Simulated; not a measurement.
# What PBE and CCSD(T) cost for C6H12O3

C6H12O3 has 21 atoms, and is taken here as neutral and with spin multiplicity 1. A run at the CCSD(T)/def2-TZVPP level took 29 s, on one NVIDIA H100 GPU and 4 threads of an AMD EPYC 7R13 (Zen 3). Every run below took under a minute.

Neighbour distances: C–O 1.25 to 1.41 Å, C–C 1.41 to 1.49 Å, C–H 1.10 to 1.28 Å. No bond of normal length joins C2H3O3 and C4H9, which come within 1.34 Å. The geometry comes from a search for a transition state. Single points, computed with an electronic-structure code. Settings: def2-TZVPP. Each one ran with one NVIDIA H100 GPU and 4 threads of an AMD EPYC 7R13 (Zen 3).

| Method | Energy (hartree) | Dipole (D) | Wall time | Notes |
| --- | --- | --- | --- | --- |
| PBE-D4 | −461.15418 | 3.40 | 3.4 s | also forces |
| r²SCAN-D4 | −461.44512 | 3.63 | 4.7 s | also forces |
| B3LYP-D4 | −461.72254 | 3.82 | 3.8 s | also forces |
| PBE0-D4 | −461.17117 | 3.85 | 3.7 s | also forces |
| ωB97M-V | −461.49526 | 4.03 | 5.2 s | also forces |
| B2PLYP | −461.31645 | – | 5.6 s |  |
| MP2 | −460.64618 | – | 4.6 s |  |
| CCSD(T) | −460.77600 | – | 29 s |  |

No ratio to PBE-D4 is drawn for the higher levels, because of different settings or a GPU on a shared host.

Each time is the wall time of a single run on a shared host, where other jobs can slow it. Other jobs may have used the GPU too. The program was a development build of December 2026, and later builds may differ in speed. Unless noted, its times include a search for a lower state from other starts. The results hold for the settings shown, and need not be converged.
